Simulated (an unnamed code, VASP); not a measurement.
# Ta14 at 2 levels of theory: results, times and hardware

The system is an interface cell of composition Ta14. A relaxation of the atoms and part of the cell at the r²SCAN level (14 atoms, 12×6×5 k mesh) took 19 min in the unnamed code, on 4 threads of an AMD EPYC 7R13 (Zen 3).

Starting cell: 14 atoms, edges of 3.305, 7.390 and 12.308 Å, angles of 90°. Relaxation of the atoms and part of the cell, computed with the unnamed code. Further output: fields on a grid. Settings: plane waves to 500 eV with PAW (an earlier set); a 12×6×5 k mesh; no spin polarisation. r²SCAN took 19 min on 4 threads of an AMD EPYC 7R13 (Zen 3). Result: no gap.

Another structure of this composition: 14 atoms, edges of 3.319, 7.421 and 10.839 Å, angles of 90°. Single point with forces, stress and fields on a grid, run with VASP 6.6.1. Settings: plane waves to 400 eV with PAW (Ta_pv); a 10×6×5 k mesh; no spin polarisation; PBE. Result: no gap, largest force 0.008 eV/Å.

The r²SCAN run was launched with `dft run input.yaml --threads 4 --pin off --max-ram 12288MiB --backend cpu --events-out ev --progress --plain --runs-dir out`.

Times are wall-clock times, each measured once on a host shared with other jobs, which makes it rough. The unnamed code was a development build of December 2026, and later builds may differ in speed. The results hold for the settings shown, and need not be converged.
